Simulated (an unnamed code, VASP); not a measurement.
# What r²SCAN cost for CaTiN2

The system is a crystal of composition CaTiN2. A relaxation of cell and atoms at the r²SCAN+rVV10 level (8 atoms, 6×4×4 k mesh) needed 2.5 h in VASP, with 1 MPI rank on an Intel Xeon (Emerald Rapids).

Starting cell: 8 atoms, space group Pmc2_1, edges of 3.435, 6.438 and 5.193 Å, angles of 90°, 14.36 Å³ per atom. Relaxation of cell and atoms, run with VASP 6.6.1. Settings: plane waves to 660 eV with PAW (Ca_sv, N, Ti_sv); a 6×4×4 k mesh; no spin polarisation. r²SCAN+rVV10 took 2.5 h with 1 MPI rank on an Intel Xeon (Emerald Rapids). Result: relaxed volume 14.64 Å³/atom, gap 1.81 eV.

The time of r²SCAN+rVV10 includes a first relaxation with PBE, which took 28 min.

Starting cell: 8 atoms, space group P1, edges of 3.447, 6.480 and 5.214 Å, angles of 89.8°, 89.1° and 90.2°, 14.56 Å³ per atom. Relaxation of cell and atoms, computed with the unnamed code. Settings: plane waves to 420 eV with PAW; a 6×4×4 k mesh; no spin polarisation; PBEsol. Result: relaxed volume 13.49 Å³/atom, gap 1.79 eV.

Each step of the r²SCAN+rVV10 run was launched with `mpirun -np 1 vasp_std > vasp.out`.

Times are wall-clock times, each measured once on a shared host, where other jobs can slow it. The unnamed code was a development build of December 2026. Gaps are read on the k mesh, which can miss the band edges. The results hold for the settings shown, and need not be converged.
